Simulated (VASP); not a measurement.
# ScSi at 2 levels of theory: results, times and hardware

The system is a periodic cell of composition ScSi. A run at the r²SCAN level (2 atoms, 7×7×7 k mesh) took 8.6 min in VASP, with 1 MPI rank on an AMD EPYC (Zen 5). Every run below took under ten minutes.

Cell: 2 atoms, edges of 4.270 Å, angles of 48°, 19.72 Å³ per atom. Single points with forces and stress, computed with VASP 6.6.1. Settings: a 7×7×7 k mesh; no spin polarisation. Each run used 1 MPI rank on an AMD EPYC (Zen 5).
- LDA (plane waves to 500 eV with PAW (Sc_sv, Si); also fields on a grid): 68 s; no gap, pressure −5.0 GPa, largest force 0.594 eV/Å
- r²SCAN (plane waves to 550 eV with PAW (Sc_sv, Si)): 8.6 min; no gap, pressure 0.4 GPa, largest force 0.661 eV/Å

No ratio is drawn from the two times, since the runs differ in settings. The forces show that the atoms are well away from equilibrium. The time of r²SCAN includes a first step with PBE, which took 1.9 min.

Each step of the r²SCAN run was launched with `mpirun -np 1 vasp_std > vasp.out`.

Each time is the wall time of a single run on a shared host, where other jobs can slow it. The results hold for the settings shown, and need not be converged.
